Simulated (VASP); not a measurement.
# MnH2 at 2 levels of theory: results, times and hardware

The system is a crystal of composition MnH2. A run at the HSE06 level (3 atoms, 4×4×4 k mesh) needed 2.9 min in VASP, with 1 MPI rank on an Intel Xeon Platinum 8488C (Sapphire Rapids). Every run below took under five minutes.

Cell: 3 atoms, space group Fm-3m, edges of 3.082 Å, angles of 60°, 6.90 Å³ per atom. Single points with populations, computed with VASP 6.6.1. Settings: spin-polarised.

| Method | Basis | k mesh | Gap (eV) | Pressure (GPa) | Net moment (μB) | Wall time | Hardware |
| --- | --- | --- | --- | --- | --- | --- | --- |
| PBE | PAW (H, Mn_pv), 520 eV | 8×8×8 | none | −12.3 | 2.98 | 28 s | 1 MPI rank, AMD EPYC 7R43 (Zen 3) |
| HSE06 | PAW (H, Mn_pv), 400 eV | 4×4×4 | none | −1.5 | 3.63 | 2.9 min | 1 MPI rank, Intel Xeon Platinum 8488C (Sapphire Rapids) |

No cost ratio is given, since the runs differ in hardware and settings. The time of HSE06 includes a first step with PBE, which took 5.4 s.

Each step of the HSE06 run was launched with `mpirun -np 1 vasp_std > vasp.out`.

Times are wall-clock times, each measured once on a host shared with other jobs, which makes it rough. The 4×4×4 mesh is coarse, and a denser one would cost more. The results hold for the settings shown, and need not be converged.
